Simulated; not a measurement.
# What PBE and RPA@PBE cost for Si28H34

Si28H34 has 62 atoms, and is taken here as neutral and with spin multiplicity 1. A run at the RPA@PBE/def2-SVP level (674 basis functions) needed 12 s, on one NVIDIA H100 GPU and 4 threads of an AMD EPYC 7R13 (Zen 3), building on an earlier run. Every run below took under a minute.

Neighbour distances: Si–Si 2.35 to 2.37 Å, Si–H 1.50 Å. Single points, run with an electronic-structure code. Settings: no search from other starts. Each one ran with one NVIDIA H100 GPU and 4 threads of an AMD EPYC 7R13 (Zen 3).

| Method | Basis | Energy (hartree) | Correlation energy (hartree) | HOMO–LUMO gap (eV) | Dipole (D) | Wall time | Notes |
| --- | --- | --- | --- | --- | --- | --- | --- |
| PBE-D4 | def2-SVP (674 functions) | −8120.08954 | – | 3.54 | – | 4.0 s | density fitting; started from an earlier run |
| B97M-V | def2-SVP (674 functions) | −8122.12046 | – | 3.89 | – | 9.0 s | density fitting; started from an earlier run |
| r²SCAN-D4 | def2-SVP (674 functions) | −8123.49260 | – | 3.87 | 0.05 | 7.0 s | density fitting; started from an earlier run; also forces |
| HF | STO-3G (286 functions) | −8017.53951 | – | 13.97 | – | 3.1 s |  |
| B3LYP-D4 | def2-SVP (674 functions) | −8124.82678 | – | 4.91 | 0.07 | 9.1 s | density fitting; started from an earlier run; also forces |
| PBE0-D4 | def2-SVP (674 functions) | −8120.91855 | – | 5.10 | – | 5.5 s | density fitting; started from an earlier run |
| MP2 | def2-SVP (674 functions) | −8110.33079 | −2.72316 | – | – | 14 s | 140 frozen orbitals; started from an earlier run |
| RPA@PBE | def2-SVP (674 functions) | −8112.32683 | −5.04098 | – | – | 12 s | 140 frozen orbitals; started from an earlier run |

No ratio to PBE-D4/def2-SVP is drawn for the higher levels, because of different settings or a start from an earlier run.

Another geometry was used too. Neighbour distances: Si–Si 2.03 to 2.65 Å, Si–H 1.34 to 1.71 Å. The geometry need not be a minimum. Single point, computed with an electronic-structure code. Settings: 6-31G (432 functions); unrestricted; no search from other starts; density fitting. PBE0-DH (140 frozen orbitals) took 7.5 s on one NVIDIA H100 GPU and 4 threads of an AMD EPYC 7R13 (Zen 3). Result: energy −8121.01346 hartree.

The RPA@PBE/def2-SVP run was launched with `dft run in.yaml --threads 4 --pin off --events-out ev --progress --plain --max-ram 46080MiB --backend cuda --devices 0, --max-vram 37GiB`.

Times are wall-clock times, each measured once on a shared host, where other jobs can slow it. Other jobs may have used the GPU too. The times of the program are those of a development build of December 2026. The results hold for the settings shown, and need not be converged.
